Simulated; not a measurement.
Timings for AlBSiH3SOF: LDA, CCSD(T) and more

AlBSiH3SOF has 9 atoms, and is taken here as neutral and with spin multiplicity 1. A run at the CCSD(T)/def2-TZVPP level (261 basis functions) took 2.6 min, on 4 threads of an Arm Neoverse V2. Every run below took under five minutes.

Neighbour distances include: Al–S 2.18 Å, Al–Si 2.71 Å, Si–O 1.66 Å, Al–O 1.73 Å. Single points, run with an electronic-structure code. Hardware for each run: 4 threads of an Arm Neoverse V2.

Method     Basis                       Energy (hartree)  Correlation energy (hartree)  HOMO–LUMO gap (eV)  Dipole (D)  Wall time  Notes
LDA        def2-TZVPP (261 functions)  −1127.06872       –                             1.85                –           1.4 s
BLYP-D4    def2-TZVPP (261 functions)  −1132.08721       –                             2.01                –           2.1 s
B97M-V     def2-TZVPP (261 functions)  −1131.81950       –                             2.22                –           9.5 s
r²SCAN-D4  def2-TZVPP (261 functions)  −1131.92938       –                             2.27                1.71        5.5 s      also forces
BHLYP-D4   def2-TZVPP (261 functions)  −1132.02826       –                             5.81                –           3.5 s
HSE06-D4   def2-TZVPP (261 functions)  −1131.49098       –                             3.08                –           3.6 s
PBE0-D4    def2-TZVPP (261 functions)  −1131.52009       –                             3.85                –           3.6 s
PBE-QIDH   def2-TZVPP (261 functions)  −1131.22661       –                             –                   –           6.0 s      18 frozen orbitals
MP2        def2-QZVPP (471 functions)  −1130.43098       −1.01058                      –                   –           20 s       18 frozen orbitals
RPA@PBE    def2-TZVPP (261 functions)  −1130.82804       −1.52779                      –                   –           6.5 s      18 frozen orbitals
CCSD(T)    def2-TZVPP (261 functions)  −1130.39866       −1.01457                      –                   –           2.6 min    18 frozen orbitals

With matching settings and hardware, PBE-QIDH/def2-TZVPP took about 4.3 times as long as LDA/def2-TZVPP, RPA@PBE/def2-TZVPP about 4.7 times and CCSD(T)/def2-TZVPP about 110 times. No ratio to LDA/def2-TZVPP is drawn for r²SCAN-D4/def2-TZVPP or MP2/def2-QZVPP, since the runs differ in settings.

The CCSD(T)/def2-TZVPP run was launched with:
    dft run in.yaml --threads 4 --pin off --events-out ev --progress --plain --max-ram 10444MiB

Each time is the wall time of a single run on a shared host, where other jobs can slow it. The times of the program are those of a development build of December 2026. Unless noted, its times include a search for a lower state from other starts. Results belong to these settings; their convergence is not shown here.
